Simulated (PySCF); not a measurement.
# How long does B3LYP take for LuN2H6?

LuN2H6 has 9 atoms, and is taken here with a charge of +3 and with spin multiplicity 1. A run at the B3LYP level (91 basis functions) finished in 4.0 s in PySCF, on 2 threads of an Intel Xeon 6975P-C (Granite Rapids), building on an earlier run.

Neighbour distances: Lu–N 2.29 Å, N–H 1.04 Å. Single points with forces, computed with PySCF 2.14.0. Settings: Lu lcecp-1-SVP with ECP60, N def2-SVP, H def2-SVP (91 functions); density fitting; 14 f electrons in the core, outside the multiplicity; started from an earlier run. Each one ran with 2 threads of an Intel Xeon 6975P-C (Granite Rapids).

| Method | Energy (hartree) | HOMO–LUMO gap (eV) | Wall time |
| --- | --- | --- | --- |
| BP86 | −151.88910 | 5.81 | 4.5 s |
| HF | −150.79566 | 14.76 | 1.4 s |
| B3LYP | −151.86088 | 7.19 | 4.0 s |
| TPSSh | −151.84467 | 6.79 | 6.2 s |

No ratio to BP86 is drawn for B3LYP or TPSSh, because of a start from an earlier run.

The B3LYP run was launched with `OMP_NUM_THREADS=2 python run.py`.

Times are wall-clock times, each measured once on a shared host, where other jobs can slow it. The results hold for the settings shown, and need not be converged.
